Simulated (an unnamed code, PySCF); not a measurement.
# The cost of calculations on C2H7N3Si2

C2H7N3Si2 (SMILES [SiH3]c1nncn1[SiH3]) has 14 atoms, and is taken here as neutral and with spin multiplicity 1. An NMR calculation at the PBE0/pcSseg-1 level (168 basis functions) finished in PySCF.

Neighbour distances include: Si–N 1.75 Å, Si–C 1.87 Å, N–N 1.35 Å, C–N 1.29 to 1.38 Å. Single points, run with the unnamed code. Each one ran with 4 threads of an Arm Neoverse V1.

| Method | Basis | Energy (hartree) | Wall time | Notes |
| --- | --- | --- | --- | --- |
| r²SCAN-D4 | def2-SVP (141 functions) | −823.09244 | 2.0 s | no search from other starts |
| HF | STO-3G (50 functions) | −811.32988 | 0.18 s |  |

No cost ratio is given, since the runs differ in settings.

Neighbour distances include: Si–N 1.75 Å, Si–C 1.87 Å, N–N 1.35 Å, C–N 1.29 to 1.38 Å. NMR calculation with field gradients and fields on a grid, run with PySCF 2.14.0 (with in-house routines). Settings: pcSseg-1 (168 functions); density fitting; PBE0. Result: mean C shielding 34.7 ppm, mean H shielding 26.31 ppm, HOMO–LUMO gap 7.00 eV.

The r²SCAN-D4/def2-SVP run was launched with `dft run input.yaml --threads 4 --pin off --max-ram 7830MiB --events-out events.jsonl --progress --plain --runs-dir runs`.

Each time is the wall time of a single run on a shared host, where other jobs can slow it. The times of the unnamed code are those of a development build of December 2026. Unless noted, its times include a search for a lower state from other starts. Results belong to these settings; their convergence is not shown here.
